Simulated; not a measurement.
# The cost of calculations on BSiPH3

BSiPH3 (SMILES [SiH2+][BH-]=[P]) has 6 atoms, and is taken here as neutral and with spin multiplicity 2. A run at the r²SCAN-D4/def2-SVP level (65 basis functions) took 6.0 s, on 1 thread of an Intel Xeon at 2.5 GHz (Skylake/Cascade Lake).

Neighbour distances: B–P 1.80 Å, B–Si 1.90 Å, Si–H 1.47 to 1.48 Å, B–H 1.18 Å. Single points, computed with an electronic-structure code. Settings: unrestricted. Hardware for each run: 1 thread of an Intel Xeon at 2.5 GHz (Skylake/Cascade Lake).

| Method | Basis | Energy (hartree) | Wall time | Notes |
| --- | --- | --- | --- | --- |
| r²SCAN-D4 | def2-SVP (65 functions) | −657.10751 | 6.0 s | no search from other starts |
| HF | STO-3G (26 functions) | −648.53342 | 2.3 s |  |

No ratio is drawn from the two times, since the runs differ in settings. ⟨S²⟩ of the unrestricted determinant reaches 1.59, against 0.75 for a pure spin state.

The r²SCAN-D4/def2-SVP run was launched with `dft run input.yaml --threads 1 --pin off --max-ram 2610MiB --events-out events.jsonl --progress --plain --runs-dir runs`.

Times are wall-clock times, each measured once on a host shared with other jobs, which makes it rough. The times of the program are those of a development build of December 2026. Unless noted, its times include a search for a lower state from other starts. Results belong to these settings; their convergence is not shown here.
